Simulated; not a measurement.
# C3H6ClLi at 2 levels of theory: results, times and hardware

C3H6ClLi has 11 atoms, and is taken here as neutral and with spin multiplicity 3, which need not be its ground state. A run at the PBE0/def2-TZVPD level (228 basis functions) took 40 s, on 1 thread of an Arm Neoverse V2. Every run below took under a minute.

Neighbour distances: Li–Cl 2.07 Å, C–C 1.35 to 1.50 Å, Li–C 2.36 to 2.45 Å, C–H 1.09 to 1.10 Å. Single point, run with an electronic-structure code. Settings: def2-TZVPD (228 functions); unrestricted. PBE0 took 40 s on 1 thread of an Arm Neoverse V2. Result: energy −585.29514 hartree.

Another geometry was used too. Neighbour distances: Li–Cl 1.98 Å, C–C 1.33 to 1.49 Å, Li–C 2.34 to 2.36 Å, C–H 1.08 to 1.09 Å. Single point, run with an electronic-structure code. Settings: def2-SVP (99 functions); unrestricted; no search from other starts. r²SCAN-D4 took 9.0 s on 1 thread of an Arm Neoverse V2. Result: energy −585.20815 hartree.

The PBE0/def2-TZVPD run was launched with `dft run input.yaml --threads 1 --pin off --max-ram 2610MiB --events-out events.jsonl --progress --plain --runs-dir runs`.

Each time is the wall time of a single run on a host shared with other jobs, which makes it rough. The program was a development build of December 2026, and later builds may differ in speed. Unless noted, its times include a search for a lower state from other starts. Results belong to these settings; their convergence is not shown here.
